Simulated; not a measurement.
# Mg5S5 at 4 levels of theory: results, times and hardware

Mg5S5 has 10 atoms, and is taken here with a charge of −1 and with spin multiplicity 2. A run at the B2PLYP/def2-SVP level (180 basis functions) needed 47 s, on 4 threads of an Arm Neoverse V1, building on an earlier run.

Neighbour distances: S–S 2.15 Å, Mg–S 2.39 to 3.07 Å, Mg–Mg 2.89 to 3.35 Å. Single points, computed with an electronic-structure code. Settings: def2-SVP (180 functions); unrestricted; no search from other starts. Hardware for each run: 4 threads of an Arm Neoverse V1.

| Method | Energy (hartree) | Wall time | Notes |
| --- | --- | --- | --- |
| PBE-D4 | −2989.47313 | 11 s | started from an earlier run |
| PBE0-D4 | −2989.72506 | 32 s |  |
| B2PLYP | −2989.62630 | 47 s | 30 frozen orbitals; started from an earlier run |

No ratio to PBE-D4 is drawn for PBE0-D4 or B2PLYP, because of different settings or a start from an earlier run. The highest filled level lies above zero in at least one run, where the extra charge is then held only by the finite basis.

The starting geometry is the same as above. Geometry optimisation, computed with an electronic-structure code. Settings: def2-SVPD (240 functions); unrestricted; no search from other starts. r²SCAN-D4 took 7.8 min on 4 threads of an Arm Neoverse V1. Result: energy −2990.81704 hartree.

The B2PLYP/def2-SVP run was launched with `dft run in.yaml --threads 4 --pin off --events-out ev --progress --plain --max-ram 4787MiB`.

Each time is the wall time of a single run on a shared host, where other jobs can slow it. The times of the program are those of a development build of December 2026. Results belong to these settings; their convergence is not shown here.
